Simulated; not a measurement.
# ScZn at 2 levels of theory: results, times and hardware

The system is a crystal of composition ScZn. A run at the r²SCAN level (2 atoms, 16×16×16 k mesh) finished in 66 s, on 1 thread of an Arm Neoverse V1. Every run below took under five minutes.

Starting cell: 2 atoms, space group Immm, edges of 3.757 Å, angles of 114.1°, 108° and 106.4°, 20.30 Å³ per atom. Relaxation of cell and atoms, run with an electronic-structure code. Settings: plane waves to 420 eV with PAW; a 6×6×6 k mesh; no spin polarisation. PBE took 26 s on 1 thread of an Arm Neoverse V1. Result: relaxed volume 21.18 Å³/atom, no gap.

Another cell: 2 atoms, space group Immm, edges of 3.965 Å, angles of 131.1°, 108.9° and 91°, 21.01 Å³ per atom. Single point with forces and stress, computed with an electronic-structure code. Settings: plane waves to 500 eV with PAW; a 16×16×16 k mesh; no spin polarisation. r²SCAN took 66 s on 1 thread of an Arm Neoverse V1. Result: no gap, pressure −1.3 GPa.

The r²SCAN run was launched with `dft run input.yaml --threads 1 --pin off --max-ram 2560MiB --backend cpu --events-out ev --progress --plain --runs-dir out`.

Times are wall-clock times, each measured once on a shared host, where other jobs can slow it. The program was a development build of December 2026, and later builds may differ in speed. Results belong to these settings; their convergence is not shown here.
